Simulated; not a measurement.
CH6GeSSi at 8 levels of theory: results, times and hardware

CH6GeSSi (SMILES [GeH3][SiH]1CS1) has 10 atoms, and is taken here as neutral and with spin multiplicity 1. A run at the CCSD(T)/def2-TZVPP level (247 basis functions) finished in 3.0 min, on 4 threads of an Arm Neoverse V1. Every run below took under five minutes.

Neighbour distances include: Ge–Si 2.37 Å, Si–S 2.10 Å, C–S 1.85 Å, Si–C 1.85 Å. Single points, run with an electronic-structure code. Each run used 4 threads of an Arm Neoverse V1.

Method     Basis                       Energy (hartree)  Correlation energy (hartree)  HOMO–LUMO gap (eV)  Dipole (D)  Wall time  Notes
PBE-D4     def2-TZVPP (247 functions)  −2805.75483       –                             4.20                1.61        3.1 s      also forces
r²SCAN-D4  def2-TZVPP (247 functions)  −2806.35722       –                             4.64                1.72        7.0 s      also forces
B3LYP-D4   def2-TZVPP (247 functions)  −2806.54261       –                             5.74                1.74        6.5 s      also forces
PBE0-D4    def2-TZVPP (247 functions)  −2805.87754       –                             6.16                –           4.5 s
ωB97X-V    def2-TZVPP (247 functions)  −2806.13320       –                             10.46               –           11 s
B2PLYP     def2-TZVPP (247 functions)  −2805.78031       –                             –                   –           7.5 s      20 frozen orbitals
MP2        def2-QZVPP (466 functions)  −2804.31426       −1.02642                      –                   –           28 s       20 frozen orbitals
CCSD(T)    def2-TZVPP (247 functions)  −2804.03136       −0.80741                      –                   –           3.0 min    20 frozen orbitals

With matching settings and hardware, r²SCAN-D4/def2-TZVPP took about 2.3 times as long as PBE-D4/def2-TZVPP, and B3LYP-D4/def2-TZVPP about 2.1 times. No ratio to PBE-D4/def2-TZVPP is drawn for the other higher levels, since the runs differ in settings.

The CCSD(T)/def2-TZVPP run was launched with:
    dft run in.yaml --threads 4 --pin off --events-out ev --progress --plain --max-ram 10444MiB

Each time is the wall time of a single run on a host shared with other jobs, which makes it rough. The times of the program are those of a development build of December 2026. Unless noted, its times include a search for a lower state from other starts. The results hold for the settings shown, and need not be converged.
